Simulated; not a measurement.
# The cost of calculations on W3S8

W3S8 has 11 atoms, and is taken here with a charge of +1 and with spin multiplicity 2. A run at the PBE0-D4/def2-SVP level (240 basis functions) took 44 s, on 4 threads of an Intel Xeon Platinum 8488C (Sapphire Rapids). Every run below took under a minute.

Neighbour distances: W–W 2.98 Å, W–S 2.11 to 2.38 Å. Single points, run with an electronic-structure code. Settings: def2-SVP (240 functions); unrestricted; no search from other starts; core potential. Hardware for each run: 4 threads of an Intel Xeon Platinum 8488C (Sapphire Rapids).

| Method | Energy (hartree) | Wall time | Notes |
| --- | --- | --- | --- |
| PBE-D4 | −3384.88272 | 15 s | started from an earlier run |
| r²SCAN-D4 | −3385.96744 | 35 s | started from an earlier run |
| PBE0-D4 | −3384.89327 | 44 s |  |

No ratio to PBE-D4 is drawn for r²SCAN-D4 or PBE0-D4, because of different settings or a start from an earlier run.

The PBE0-D4 run was launched with `dft run in.yaml --threads 4 --pin off --events-out ev --progress --plain --max-ram 6963MiB`.

Times are wall-clock times, each measured once on a shared host, where other jobs can slow it. The times of the program are those of a development build of December 2026. The results hold for the settings shown, and need not be converged.
